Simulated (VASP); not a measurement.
# Timings for CaFeAsF: PBE and r²SCAN

The system is a crystal of composition CaFeAsF. A run at the r²SCAN level (8 atoms, 4×4×2 k mesh) finished in 7.2 min in VASP, with 1 MPI rank on an Intel Xeon 6975P-C (Granite Rapids).

Cell: 8 atoms, space group P4/nmm, edges of 4.057, 4.057 and 8.899 Å, angles of 90°, 18.30 Å³ per atom. Single points with forces, stress and populations, computed with VASP 6.6.1. Settings: spin-polarised.

| Method | Basis | k mesh | Gap (eV) | Pressure (GPa) | Largest force (eV/Å) | Net moment (μB) | Wall time | Hardware | Notes |
| --- | --- | --- | --- | --- | --- | --- | --- | --- | --- |
| PBE | PAW (As, Ca_sv, F, Fe), 520 eV | 7×7×3 | none | −6.8 | 0.849 | 5.95 | 6.9 min | 1 MPI rank, AMD EPYC 9R45 (Zen 5) | also fields on a grid |
| r²SCAN | PAW (As, Ca_sv, F, Fe), 660 eV | 4×4×2 | none | −7.1 | 0.671 | 6.87 | 7.2 min | 1 MPI rank, Intel Xeon 6975P-C (Granite Rapids) |  |

No cost ratio is given, since the runs differ in hardware and settings. The forces show that the atoms are well away from equilibrium. The time of r²SCAN includes a first step with PBE, which took 2.1 min.

Each step of the r²SCAN run was launched with `mpirun -np 1 vasp_std > vasp.out`.

Times are wall-clock times, each measured once on a host shared with other jobs, which makes it rough. Results belong to these settings; their convergence is not shown here.
